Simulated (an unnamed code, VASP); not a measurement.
# K6Mg2Zn8F24: results and run times by method

The system is a supercell of composition K6Mg2Zn8F24. A run at the HSE06 level (40 atoms, 1×1×1 shifted k mesh) took 38 s in the unnamed code, on 8 threads of an Intel Xeon 6975P-C (Granite Rapids).

Cell: 40 atoms, edges of 8.105 Å, angles of 90°, 13.31 Å³ per atom. Single points with forces, populations and analysis of states, run with the unnamed code. Settings: a 1×1×1 shifted k mesh; no spin polarisation; symmetry off. Each one ran with 8 threads of an Intel Xeon 6975P-C (Granite Rapids).

| Method | Basis | Gap (eV) | Largest force (eV/Å) | Wall time |
| --- | --- | --- | --- | --- |
| r²SCAN | PAW, 500 eV | 1.44 | 0.047 | 7.3 s |
| HSE06 | PAW, 420 eV | 1.74 | 0.103 | 38 s |

No cost ratio is given, since the runs differ in settings. At one k point in this cell, the results of HSE06 may be off.

Cell: 40 atoms, edges of 8.105 Å, angles of 90°, 13.31 Å³ per atom. Its atoms' positions may differ from those above. Single points with forces and stress, computed with VASP 6.6.1. Settings: plane waves to 520 eV with PAW (F, K_sv, Mg, Zn); a 1×1×1 shifted k mesh; no spin polarisation; symmetry off. Hardware for each run: 1 MPI rank on an Intel Xeon Platinum 8259CL (Cascade Lake).

| Method | Gap (eV) | Pressure (GPa) | Largest force (eV/Å) |
| --- | --- | --- | --- |
| PBEsol | 0.93 | 2.5 | 0.075 |
| r²SCAN | 0.82 | 2.1 | 0.081 |

From PBEsol to r²SCAN the gap goes from 0.93 to 0.82 eV.

The HSE06 run was launched with `dft run in.yaml --threads 8 --pin off --max-ram 13300MiB --runs-dir r --events-out ev --progress --plain`.

Each time is the wall time of a single run on a host shared with other jobs, which makes it rough. The unnamed code was a development build of December 2026, and later builds may differ in speed. Gaps lie between the cell's highest filled and lowest empty level on the k mesh. The 1×1×1 mesh is coarse, and a denser one would cost more. Results belong to these settings; their convergence is not shown here.
